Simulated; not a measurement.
# What PBE and r²SCAN cost for Mn3B4

The system is a crystal of composition Mn3B4. A run at the r²SCAN level (7 atoms, 12×12×12 k mesh) needed 2.1 min, on 1 thread of an Intel Xeon Gold 6455B (Sapphire Rapids).

Cell: 7 atoms, space group R-3m, edges of 7.792 Å, angles of 21.9°, 8.28 Å³ per atom. Single points with forces, stress and populations, computed with an electronic-structure code. Settings: a 12×12×12 k mesh; spin-polarised. Each run used 1 thread of an Intel Xeon Gold 6455B (Sapphire Rapids).

| Method | Basis | Gap (eV) | Pressure (GPa) | Largest force (eV/Å) | Net moment (μB) | Wall time | Notes |
| --- | --- | --- | --- | --- | --- | --- | --- |
| PBE | PAW, 420 eV | none | 0.0 | 0.007 | 4.47 | 2.8 min | also bands on a path, DOS and Bader charges |
| r²SCAN | PAW, 500 eV | none | 1.5 | 0.418 | 5.72 | 2.1 min |  |

No ratio is drawn from the two times, since the runs differ in settings.

The r²SCAN run was launched with `dft run input.yaml --threads 1 --pin off --max-ram 2560MiB --backend cpu --events-out ev --progress --plain --runs-dir out`.

Each time is the wall time of a single run on a host shared with other jobs, which makes it rough. The program was a development build of December 2026, and later builds may differ in speed. With spin, its times can include a search for a lower state. Some runs may not have reached the lowest state. The results hold for the settings shown, and need not be converged.
